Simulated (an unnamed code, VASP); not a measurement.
# How long does r²SCAN take for CsGeBr3?

The system is a crystal of composition CsGeBr3. A relaxation of cell and atoms at the r²SCAN+rVV10 level (10 atoms, 4×4×4 k mesh) took 5.8 min in the unnamed code, on 2 threads of an AMD EPYC 7R13 (Zen 3).

Starting cell: 10 atoms, space group R-3, edges of 8.821 Å, angles of 50.4°, 37.54 Å³ per atom. Relaxation of cell and atoms, computed with the unnamed code. Settings: plane waves to 500 eV with PAW; a 4×4×4 k mesh; no spin polarisation. r²SCAN+rVV10 took 5.8 min on 2 threads of an AMD EPYC 7R13 (Zen 3). Result: relaxed volume 38.07 Å³/atom, gap 3.41 eV.

The cell is the same as at the start above. Single point with forces and stress, run with VASP 6.6.1. Settings: plane waves to 500 eV with PAW (Br, Cs_sv, Ge_d); a 4×4×4 k mesh; no spin polarisation. PBEsol result: gap 2.84 eV, pressure 0.0 GPa, largest force 0.018 eV/Å.

The r²SCAN+rVV10 run was launched with `dft run input.yaml --threads 2 --pin off --max-ram 20275MiB --backend cpu --events-out ev --progress --plain --runs-dir out`.

Times are wall-clock times, each measured once on a host shared with other jobs, which makes it rough. The times of the unnamed code are those of a development build of December 2026. Gaps are read on the k mesh, which can miss the band edges. Results belong to these settings; their convergence is not shown here.
